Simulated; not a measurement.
AlSiNH4F2: results and run times by method

AlSiNH4F2 (SMILES [F][AlH2-][NH+]=[SiH]F) has 9 atoms, and is taken here as neutral and with spin multiplicity 1. A run at the r²SCAN-D4/def2-SVP level (98 basis functions) needed 0.78 s, on 2 threads of an Intel Xeon 6975P-C (Granite Rapids).

Neighbour distances include: Si–F 1.60 Å, Al–F 1.67 Å, Si–N 1.63 Å, Al–N 2.03 Å. Single points, computed with an electronic-structure code. Each one ran with 2 threads of an Intel Xeon 6975P-C (Granite Rapids).

Method     Basis                    Energy (hartree)  HOMO–LUMO gap (eV)  Wall time  Notes
r²SCAN-D4  def2-SVP (98 functions)  −788.34392        3.18                0.78 s     no search from other starts
HF         STO-3G (37 functions)    −776.76440        –                   0.12 s

No cost ratio is given, since the runs differ in settings.

The r²SCAN-D4/def2-SVP run was launched with:
    dft run input.yaml --threads 2 --pin off --max-ram 4350MiB --events-out events.jsonl --progress --plain --runs-dir runs

Each time is the wall time of a single run on a shared host, where other jobs can slow it. The program was a development build of December 2026, and later builds may differ in speed. Unless noted, its times include a search for a lower state from other starts. Results belong to these settings; their convergence is not shown here.
